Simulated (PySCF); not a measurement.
What ωB97X-D and PBE0 cost for Si2OF6

Si2OF6 has 9 atoms, and is taken here as neutral and with spin multiplicity 1. An NMR calculation at the PBE0/pcSseg-1 level (167 basis functions) finished in 30 s in PySCF, on 1 thread of an Arm Neoverse V1. Every run below took under a minute.

Neighbour distances: Si–F 1.59 Å, Si–O 1.62 Å. NMR calculations, run with PySCF 2.14.0 (with in-house routines). Settings: pcSseg-1 (167 functions); density fitting. Each one ran with 1 thread of an Arm Neoverse V1.

Method   HOMO–LUMO gap (eV)  Wall time  Notes
PBE0     11.50               30 s       also field gradients and fields on a grid
ωB97X-D  15.39               25 s

No cost ratio is given, since the runs differ in settings.

Each time is the wall time of a single run on a host shared with other jobs, which makes it rough. The results hold for the settings shown, and need not be converged.
